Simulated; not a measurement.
# Mg3Ag: results and run times by method

The system is a crystal of composition Mg3Ag. A relaxation of cell and atoms at the r²SCAN level (4 atoms, 12×12×12 k mesh) finished in 66 s, on 1 thread of an Arm Neoverse V2.

Starting cell: 4 atoms, space group Pm-3m, edges of 4.276 Å, angles of 90°, 19.54 Å³ per atom. Relaxations of cell and atoms, computed with an electronic-structure code. Settings: a 12×12×12 k mesh; no spin polarisation. Each one ran with 1 thread of an Arm Neoverse V2.

| Method | Basis | Relaxed volume (Å³/atom) | Gap (eV) | Wall time | Notes |
| --- | --- | --- | --- | --- | --- |
| PBE | PAW, 420 eV | 20.28 | none | 36 s | also fields on a grid |
| r²SCAN | PAW, 500 eV | 19.80 | none | 66 s |  |

No cost ratio is given, since the runs differ in settings.

The r²SCAN run was launched with `dft run input.yaml --threads 1 --pin off --max-ram 3072MiB --backend cpu --events-out ev --progress --plain --runs-dir out`.

Times are wall-clock times, each measured once on a shared host, where other jobs can slow it. The times of the program are those of a development build of December 2026. Results belong to these settings; their convergence is not shown here.
